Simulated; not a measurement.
# How long does r²SCAN take for CH3InSn?

CH3InSn has 6 atoms, and is taken here as neutral and with spin multiplicity 1. A run at the r²SCAN-D4/def2-SVP level (81 basis functions) finished in 4.8 s, on 1 thread of an AMD EPYC (Zen 3).

Neighbour distances: Sn–C 1.96 Å, In–C 2.35 Å, C–H 1.09 Å. No bond of normal length joins CHInSn, H and H, which come within 0.82 Å. Single points, run with an electronic-structure code. Hardware for each run: 1 thread of an AMD EPYC (Zen 3).
- r²SCAN-D4 (def2-SVP, 81 functions; no search from other starts; core potential): 4.8 s; energy −444.34368 hartree, HOMO–LUMO gap 2.20 eV
- HF (STO-3G, 62 functions): 5.1 s; energy −11685.09773 hartree

No cost ratio is given, since the runs differ in settings.

The r²SCAN-D4/def2-SVP run was launched with `dft run input.yaml --threads 1 --pin off --max-ram 2610MiB --events-out events.jsonl --progress --plain --runs-dir runs`.

Times are wall-clock times, each measured once on a host shared with other jobs, which makes it rough. The program was a development build of December 2026, and later builds may differ in speed. Unless noted, its times include a search for a lower state from other starts. The results hold for the settings shown, and need not be converged.
